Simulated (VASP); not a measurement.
# The cost of calculations on Na3FeO3

The system is a crystal of composition Na3FeO3. A run at the r²SCAN level (7 atoms, 8×8×8 k mesh) needed 16 min in VASP, with 1 MPI rank on an AMD EPYC (Zen 5).

Cell: 7 atoms, space group Pm-3m, edges of 4.428 Å, angles of 90°, 12.41 Å³ per atom. Single points with populations and fields on a grid, computed with VASP 6.6.1. Settings: an 8×8×8 k mesh; spin-polarised.

| Method | Basis | Gap (eV) | Pressure (GPa) | Net moment (μB) | Wall time | Hardware |
| --- | --- | --- | --- | --- | --- | --- |
| PBE | PAW (Fe, Na_pv, O), 600 eV | none | 0.0 | 4.52 | 3.2 min | 1 MPI rank, Intel Xeon |
| r²SCAN | PAW (Fe, Na_pv, O), 660 eV | 0.43 | −3.5 | 5.00 | 16 min | 1 MPI rank, AMD EPYC (Zen 5) |

No cost ratio is given, since the runs differ in hardware and settings. The time of r²SCAN includes a first step with PBE, which took 4.0 min.

Each step of the r²SCAN run was launched with `mpirun -np 1 vasp_std > vasp.out`.

Each time is the wall time of a single run on a shared host, where other jobs can slow it. Gaps are read on the k mesh, which can miss the band edges. The results hold for the settings shown, and need not be converged.
